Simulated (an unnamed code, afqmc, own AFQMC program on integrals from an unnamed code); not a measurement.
# CH5BN: results and run times by method

CH5BN has 8 atoms, and is taken here as neutral and with spin multiplicity 2. A run at the CCSD(T)/def2-QZVPP level (321 basis functions) needed 11 s in the unnamed code, on one NVIDIA H100 GPU and 1 thread of an AMD EPYC 7R13 (Zen 3).

Neighbour distances include: C–N 1.37 Å, B–N 1.41 Å, N–H 1.02 Å, C–H 1.09 Å. Single points, computed with the unnamed code. Settings: unrestricted.

| Method | Basis | Energy (hartree) | Correlation energy (hartree) | Wall time | Hardware | Notes |
| --- | --- | --- | --- | --- | --- | --- |
| PBE | def2-TZVP (123 functions) | −120.55925 | – | 2.2 s | 1 thread, AMD EPYC 7R13 (Zen 3) |  |
| r²SCAN | def2-TZVP (123 functions) | −120.65511 | – | 4.3 s | 1 thread, AMD EPYC 7R13 (Zen 3) |  |
| B3LYP | def2-TZVP (123 functions) | −120.74263 | – | 2.6 s | 1 thread, AMD EPYC 7R13 (Zen 3) |  |
| PBE0 | def2-TZVP (123 functions) | −120.57640 | – | 2.8 s | 1 thread, AMD EPYC 7R13 (Zen 3) |  |
| ωB97M-V | def2-TZVP (123 functions) | −120.66133 | – | 9.0 s | 1 thread, AMD EPYC 7R13 (Zen 3) |  |
| B2PLYP | def2-TZVP (123 functions) | −120.61395 | – | 4.0 s | 1 thread, AMD EPYC 7R13 (Zen 3) | 3 frozen orbitals |
| CCSD(T) | def2-TZVPP (163 functions) | −120.45995 | −0.51749 | 2.5 s | 1 × NVIDIA H100 + 1 thread, AMD EPYC 7R13 (Zen 3) | 3 frozen orbitals |
| CCSD(T) | def2-QZVPP (321 functions) | −120.49339 | −0.54494 | 11 s | 1 × NVIDIA H100 + 1 thread, AMD EPYC 7R13 (Zen 3) | 3 frozen orbitals |

No ratio to PBE/def2-TZVP is drawn for the higher levels, because of different hardware or settings or searches for a lower state.

The geometry is the same as above. Single point, run with afqmc (an in-house AFQMC program). Settings: def2-TZVP (123 functions); unrestricted; 17 correlated electrons; integrals made beforehand. AFQMC/CISD (phaseless, with the CISD trial state; statistical error 0.30 millihartree) result: energy −120.44775 hartree.

Neighbour distances at the start include: C–N 1.45 Å, B–N 1.47 Å, N–H 1.06 Å, C–H 1.13 to 1.18 Å. Geometry optimisation, computed with the unnamed code. Settings: def2-SVP (67 functions); unrestricted. PBE0 took 15 s on one NVIDIA H100 GPU and 1 thread of an AMD EPYC 7R13 (Zen 3). Result: energy −120.44494 hartree, dipole 2.06 D.

The CCSD(T)/def2-QZVPP run was launched with `dft run in.yaml --threads 1 --pin off --events-out ev --progress --plain --max-ram 16896MiB --backend cuda --devices 0, --max-vram 18GiB`.

Each time is the wall time of a single run on a host shared with other jobs, which makes it rough. Other jobs may have used the GPU too. The unnamed code was a development build of December 2026, and later builds may differ in speed. Unless noted, its times include a search for a lower state from other starts. The results hold for the settings shown, and need not be converged.
